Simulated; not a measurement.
The cost of calculations on C3H6AlCl2N

C3H6AlCl2N has 13 atoms, and is taken here as neutral and with spin multiplicity 1. A run at the CCSD(T)/def2-TZVPP level (334 basis functions) needed 18 s, on one NVIDIA H100 GPU and 4 threads of an AMD EPYC 7R13 (Zen 3). Every run below took under a minute.

Neighbour distances include: Al–Cl 2.08 Å, Al–N 1.72 Å, C–N 1.25 Å, C–C 1.50 Å. The geometry need not be a minimum. Single points, run with an electronic-structure code.

Method     Basis                       Energy (hartree)  Correlation energy (hartree)  HOMO–LUMO gap (eV)  Wall time  Hardware                                            Notes
BLYP-D4    def2-TZVPP (334 functions)  −1335.73382       –                             –                   9.5 s      1 × NVIDIA H100 + 4 threads, AMD EPYC 7R13 (Zen 3)
PBE-D4     def2-TZVPP (334 functions)  −1335.05713       –                             –                   9.0 s      1 × NVIDIA H100 + 4 threads, AMD EPYC 7R13 (Zen 3)
B97M-V     def2-TZVPP (334 functions)  −1335.49242       –                             –                   6.0 s      1 × NVIDIA H100 + 4 threads, AMD EPYC 7R13 (Zen 3)
r²SCAN-D4  def2-TZVPP (334 functions)  −1335.60577       –                             –                   9.0 s      1 × NVIDIA H100 + 4 threads, AMD EPYC 7R13 (Zen 3)
HF         STO-3G (53 functions)       −1317.83317       –                             –                   0.46 s     4 threads, AMD EPYC 7R13 (Zen 3)
B3LYP-D4   def2-TZVPP (334 functions)  −1335.86504       –                             –                   7.0 s      1 × NVIDIA H100 + 4 threads, AMD EPYC 7R13 (Zen 3)
PBE0-D4    def2-TZVPP (334 functions)  −1335.17303       –                             6.03                4.5 s      1 × NVIDIA H100 + 4 threads, AMD EPYC 7R13 (Zen 3)
ωB97M-V    def2-TZVPP (334 functions)  −1335.65372       –                             –                   14 s       1 × NVIDIA H100 + 4 threads, AMD EPYC 7R13 (Zen 3)
B2PLYP     def2-TZVPP (334 functions)  −1335.26440       –                             –                   11 s       1 × NVIDIA H100 + 4 threads, AMD EPYC 7R13 (Zen 3)  19 frozen orbitals
MP2        def2-QZVPP (618 functions)  −1334.02613       −1.23519                      –                   22 s       1 × NVIDIA H100 + 4 threads, AMD EPYC 7R13 (Zen 3)  19 frozen orbitals
RPA@PBE    def2-TZVPP (334 functions)  −1334.54941       −1.87476                      –                   16 s       1 × NVIDIA H100 + 4 threads, AMD EPYC 7R13 (Zen 3)  19 frozen orbitals
CCSD(T)    def2-TZVPP (334 functions)  −1334.01044       −1.25982                      –                   18 s       1 × NVIDIA H100 + 4 threads, AMD EPYC 7R13 (Zen 3)  19 frozen orbitals

No ratio to PBE-D4/def2-TZVPP is drawn for the higher levels, because of different settings or a GPU on a shared host. A busy host probably lengthened several of these runs.

The CCSD(T)/def2-TZVPP run was launched with:
    dft run in.yaml --threads 4 --pin off --events-out ev --progress --plain --max-ram 66560MiB --backend cuda --devices 0, --max-vram 37GiB

Each time is the wall time of a single run on a shared host, where other jobs can slow it. Other jobs may have used the GPU too. The program was a development build of December 2026, and later builds may differ in speed. Unless noted, its times include a search for a lower state from other starts. Results belong to these settings; their convergence is not shown here.
